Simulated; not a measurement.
Timings for CH2MgP: r²SCAN, CCSD(T) and more

CH2MgP (SMILES [MgH2-][C]#P) has 5 atoms, and is taken here with a charge of −1 and with spin multiplicity 1. A run at the CCSD(T)/def2-TZVPPD level (154 basis functions) needed 74 s, on 1 thread of an Intel Xeon at 2.5 GHz (Skylake/Cascade Lake). Every run below took under five minutes.

Neighbour distances: C–P 1.57 Å, Mg–C 2.17 Å, Mg–H 1.78 Å. Single points, computed with an electronic-structure code. Each one ran with 1 thread of an Intel Xeon at 2.5 GHz (Skylake/Cascade Lake).

Method   Basis                        Energy (hartree)  Correlation energy (hartree)  HOMO–LUMO gap (eV)  Wall time  Notes
PBE0     def2-TZVPD (133 functions)   −580.44317        –                             4.76                7.8 s      also forces
CCSD(T)  def2-TZVPPD (154 functions)  −579.94108        −0.58173                      –                   74 s       7 frozen orbitals

No ratio is drawn from the two times, since the runs differ in settings.

Another geometry was used too. Neighbour distances: C–P 1.58 Å, Mg–C 2.18 Å, Mg–H 1.71 Å. Single point, run with an electronic-structure code. Settings: def2-SVPD (81 functions); no search from other starts. r²SCAN-D4 took 4.8 s on 1 thread of an Intel Xeon at 2.5 GHz (Skylake/Cascade Lake). Result: energy −580.42290 hartree.

The CCSD(T)/def2-TZVPPD run was launched with:
    dft run input.yaml --threads 1 --pin off --max-ram 2610MiB --events-out events.jsonl --progress --plain --runs-dir runs

Times are wall-clock times, each measured once on a host shared with other jobs, which makes it rough. The times of the program are those of a development build of December 2026. Unless noted, its times include a search for a lower state from other starts. Results belong to these settings; their convergence is not shown here.
